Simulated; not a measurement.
# How long does HSE06 take for TaMo31S63?

The system is a supercell of composition TaMo31S63. A run at the HSE06 level (95 atoms, 1×1×1 shifted k mesh) needed 85 s, on one NVIDIA H100 GPU and 4 threads of an AMD EPYC 7R13 (Zen 3), building on an earlier run. Every run below took under five minutes.

Cell: 95 atoms, edges of 12.489, 12.489 and 12.083 Å, angles of 90°, 90° and 120°, 17.18 Å³ per atom. Single points with forces, computed with an electronic-structure code. Settings: spin-polarised; total moment held. Each run used one NVIDIA H100 GPU and 4 threads of an AMD EPYC 7R13 (Zen 3).
- PBE (plane waves to 420 eV with PAW (an earlier set); 2×2×2 shifted mesh; started from an earlier run; also populations, field gradients and analysis of states): 35 s; no gap, largest force 0.112 eV/Å, net moment 1.00 μB
- r²SCAN (plane waves to 500 eV with PAW (an earlier set); 1×1×1 shifted mesh): 6.7 s; gap 0.06 eV, largest force 0.232 eV/Å, net moment 1.00 μB
- HSE06 (plane waves to 420 eV with PAW (an earlier set); 1×1×1 shifted mesh; started from an earlier run; also populations, field gradients and analysis of states): 85 s; largest force 0.583 eV/Å

No ratio to PBE is drawn for r²SCAN or HSE06, since the runs differ in settings. At one k point in this cell, the results of HSE06 may be off.

Each time is the wall time of a single run on a host shared with other jobs, which makes it rough. Other jobs may have used the GPU too. The program was a development build of December 2026, and later builds may differ in speed. With spin, its times can include a search for a lower state. Gaps lie between the cell's highest filled and lowest empty level on the k mesh. The results hold for the settings shown, and need not be converged.
